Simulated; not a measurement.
# How long does CCSD(T) take for C6H9F?

C6H9F (SMILES FCC1CC=CC1) has 16 atoms, and is taken here as neutral and with spin multiplicity 1. A run at the CCSD(T)/def2-SVP level (143 basis functions) finished in 30 s, on 4 threads of an Arm Neoverse V1. Every run below took under a minute.

Neighbour distances: C–F 1.39 Å, C–C 1.34 to 1.55 Å, C–H 1.09 to 1.11 Å. Single points, computed with an electronic-structure code. Each run used 4 threads of an Arm Neoverse V1.
- MP2 (def2-TZVPP, 343 functions; 7 frozen orbitals): 9.0 s; energy −333.23592 hartree, correlation energy −1.24467 hartree
- CCSD(T) (def2-SVP, 143 functions; 7 frozen orbitals): 30 s; energy −332.71750 hartree, correlation energy −1.10286 hartree

No ratio is drawn from the two times, since the runs differ in settings.

Another geometry was used too. Neighbour distances: C–F 1.38 Å, C–C 1.32 to 1.54 Å, C–H 1.08 to 1.10 Å. Single point, computed with an electronic-structure code. Settings: def2-SVP (143 functions); no search from other starts. r²SCAN-D4 took 1.9 s on 4 threads of an Arm Neoverse V1. Result: energy −333.43589 hartree.

The CCSD(T)/def2-SVP run was launched with `dft run input.yaml --threads 4 --pin off --max-ram 7830MiB --events-out events.jsonl --progress --plain --runs-dir runs`.

Times are wall-clock times, each measured once on a shared host, where other jobs can slow it. The program was a development build of December 2026, and later builds may differ in speed. Unless noted, its times include a search for a lower state from other starts. Results belong to these settings; their convergence is not shown here.
